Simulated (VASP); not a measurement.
# Timings for Fe3Pt3: PBE and r²SCAN

The system is a slab of composition Fe3Pt3. A run at the r²SCAN level (6 atoms, 7×7×1 k mesh) took 29 min in VASP, with 1 MPI rank on an AMD EPYC (Zen 3).

Cell: 6 atoms, edges of 2.722, 2.722 and 24.250 Å, angles of 90°. Single points with forces, stress and populations, run with VASP 6.6.1. Settings: a 7×7×1 k mesh; spin-polarised.
- PBE (plane waves to 520 eV with PAW (Fe, Pt)): 3.3 min with 1 MPI rank on an Intel Xeon 6975P-C (Granite Rapids); no gap, largest force 0.554 eV/Å, net moment 9.94 μB
- r²SCAN (plane waves to 580 eV with PAW (Fe, Pt)): 29 min with 1 MPI rank on an AMD EPYC (Zen 3); no gap, largest force 0.552 eV/Å, net moment 10.74 μB

No cost ratio is given, since the runs differ in hardware and settings. The forces show that the atoms are well away from equilibrium. The time of r²SCAN includes a first step with PBE, which took 8.8 min.

Each step of the r²SCAN run was launched with `mpirun -np 1 vasp_std > vasp.out`.

Times are wall-clock times, each measured once on a host shared with other jobs, which makes it rough. The results hold for the settings shown, and need not be converged.
